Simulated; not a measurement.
What PBE and CCSD(T) cost for SiNH4Cl3

SiNH4Cl3 has 9 atoms, and is taken here as neutral and with spin multiplicity 1. A run at the CCSD(T)/def2-TZVPP level (255 basis functions) took 92 s, on 8 threads of an Arm Neoverse V2. Every run below took under five minutes.

Neighbour distances: Si–Cl 2.10 Å, Si–N 2.05 Å, Si–H 1.48 Å, N–H 1.02 Å. The geometry need not be a minimum. Single points, run with an electronic-structure code. Each one ran with 8 threads of an Arm Neoverse V2.

Method     Basis                       Energy (hartree)  Correlation energy (hartree)  HOMO–LUMO gap (eV)  Wall time  Notes
BLYP-D4    def2-TZVPP (255 functions)  −1727.46745       –                             –                   1.4 s
PBE-D4     def2-TZVPP (255 functions)  −1726.71553       –                             –                   1.4 s
B97M-V     def2-TZVPP (255 functions)  −1727.05189       –                             –                   5.5 s
r²SCAN-D4  def2-TZVPP (255 functions)  −1727.34817       –                             –                   3.0 s
HF         STO-3G (45 functions)       −1705.54762       –                             –                   0.15 s
B3LYP-D4   def2-TZVPP (255 functions)  −1727.56893       –                             –                   2.1 s
PBE0-D4    def2-TZVPP (255 functions)  −1726.86018       –                             8.05                2.5 s
ωB97M-V    def2-TZVPP (255 functions)  −1727.37982       –                             –                   6.0 s
B2PLYP     def2-TZVPP (255 functions)  −1726.93344       –                             –                   3.7 s      21 frozen orbitals
MP2        def2-QZVPP (457 functions)  −1725.50855       −1.02062                      –                   13 s       21 frozen orbitals
RPA@PBE    def2-TZVPP (255 functions)  −1725.90546       −1.53109                      –                   3.2 s      21 frozen orbitals
CCSD(T)    def2-TZVPP (255 functions)  −1725.47377       −1.03582                      –                   92 s       21 frozen orbitals

With matching settings and hardware, B2PLYP/def2-TZVPP took about 2.6 times as long as PBE-D4/def2-TZVPP, RPA@PBE/def2-TZVPP about 2.2 times and CCSD(T)/def2-TZVPP about 63 times. No ratio to PBE-D4/def2-TZVPP is drawn for MP2/def2-QZVPP, since the runs differ in settings.

The CCSD(T)/def2-TZVPP run was launched with:
    dft run in.yaml --threads 8 --pin off --events-out ev --progress --plain --max-ram 19148MiB

Times are wall-clock times, each measured once on a host shared with other jobs, which makes it rough. The times of the program are those of a development build of December 2026. Unless noted, its times include a search for a lower state from other starts. The results hold for the settings shown, and need not be converged.
